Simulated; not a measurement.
# Timings for C5H2FNS: r²SCAN, CCSD(T) and more

C5H2FNS (SMILES N#Cc1sccc1F) has 10 atoms, and is taken here as neutral and with spin multiplicity 1. A run at the CCSD(T)/def2-SVP level (126 basis functions) needed 29 s, on 2 threads of an Intel Xeon at 2.7 GHz. Every run below took under a minute.

Neighbour distances include: C–S 1.72 to 1.75 Å, C–F 1.32 Å, C–N 1.16 Å, C–C 1.37 to 1.42 Å. Single points, run with an electronic-structure code. Each one ran with 2 threads of an Intel Xeon at 2.7 GHz.

| Method | Basis | Energy (hartree) | Correlation energy (hartree) | Wall time | Notes |
| --- | --- | --- | --- | --- | --- |
| MP2 | def2-TZVPP (287 functions) | −743.40148 | −1.37474 | 14 s | 12 frozen orbitals |
| CCSD(T) | def2-SVP (126 functions) | −742.66326 | −1.18006 | 29 s | 12 frozen orbitals |

No ratio is drawn from the two times, since the runs differ in settings.

Another geometry was used too. Neighbour distances include: C–S 1.71 to 1.74 Å, C–F 1.33 Å, C–N 1.15 Å, C–C 1.36 to 1.41 Å. Single point, run with an electronic-structure code. Settings: def2-SVP (126 functions); no search from other starts. r²SCAN-D4 took 2.9 s on 2 threads of an Intel Xeon at 2.7 GHz. Result: energy −743.89110 hartree.

The CCSD(T)/def2-SVP run was launched with `dft run input.yaml --threads 2 --pin off --max-ram 4350MiB --events-out events.jsonl --progress --plain --runs-dir runs`.

Each time is the wall time of a single run on a shared host, where other jobs can slow it. The program was a development build of December 2026, and later builds may differ in speed. Unless noted, its times include a search for a lower state from other starts. Results belong to these settings; their convergence is not shown here.
